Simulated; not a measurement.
# NbBr4 at 3 levels of theory: results, times and hardware

NbBr4 has 5 atoms, and is taken here with a charge of −1 and with spin multiplicity 3, which need not be its ground state. A run at the PBE0-D4/def2-TZVPD level (268 basis functions) needed 17 s, on 4 threads of an AMD EPYC 7B13 (Zen 3). Every run below took under a minute.

Neighbour distances: Nb–Br 2.43 Å. Single points, computed with an electronic-structure code. Settings: def2-TZVPD (268 functions); unrestricted; no search from other starts; core potential. Hardware for each run: 4 threads of an AMD EPYC 7B13 (Zen 3).

| Method | Energy (hartree) | Wall time | Notes |
| --- | --- | --- | --- |
| PBE-D4 | −10352.42343 | 7.5 s | started from an earlier run |
| HF | −10346.40743 | 19 s | started from an earlier run |
| PBE0-D4 | −10352.75387 | 17 s |  |

No ratio to PBE-D4 is drawn for PBE0-D4, since the runs differ in settings. The highest filled level lies above zero in at least one run, where the extra charge is then held only by the finite basis.

The PBE0-D4 run was launched with `dft run in.yaml --threads 4 --pin off --events-out ev --progress --plain --max-ram 4787MiB`.

Times are wall-clock times, each measured once on a host shared with other jobs, which makes it rough. The times of the program are those of a development build of December 2026. Results belong to these settings; their convergence is not shown here.
